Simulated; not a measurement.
# The cost of calculations on BSi47C48

The system is a supercell of composition BSi47C48. A run at the HSE06 level (96 atoms, 1×1×1 shifted k mesh) took 44 s, on one NVIDIA H100 GPU and 4 threads of an AMD EPYC 7R13 (Zen 3), building on an earlier run.

Cell: 96 atoms, edges of 10.718, 10.718 and 10.129 Å, angles of 90°, 90° and 120°, 10.50 Å³ per atom. Single points with forces, computed with an electronic-structure code. Settings: spin-polarised; total moment held. Each one ran with one NVIDIA H100 GPU and 4 threads of an AMD EPYC 7R13 (Zen 3).

| Method | Basis | k mesh | Gap (eV) | Largest force (eV/Å) | Net moment (μB) | Wall time | Notes |
| --- | --- | --- | --- | --- | --- | --- | --- |
| PBE | PAW (an earlier set), 420 eV | 2×2×2 shifted | none | 0.319 | 1.00 | 20 s | started from an earlier run; also populations, field gradients and analysis of states |
| r²SCAN | PAW (an earlier set), 500 eV | 1×1×1 shifted | 0.11 | 0.274 | 1.00 | 2.9 s |  |
| HSE06 | PAW (an earlier set), 420 eV | 1×1×1 shifted | – | 0.249 | – | 44 s | started from an earlier run; also populations, field gradients and analysis of states |

No ratio to PBE is drawn for r²SCAN or HSE06, since the runs differ in settings. At one k point in this cell, the results of HSE06 may be off.

Each time is the wall time of a single run on a host shared with other jobs, which makes it rough. Other jobs may have used the GPU too. The program was a development build of December 2026, and later builds may differ in speed. With spin, its times can include a search for a lower state. Gaps lie between the cell's highest filled and lowest empty level on the k mesh. The results hold for the settings shown, and need not be converged.
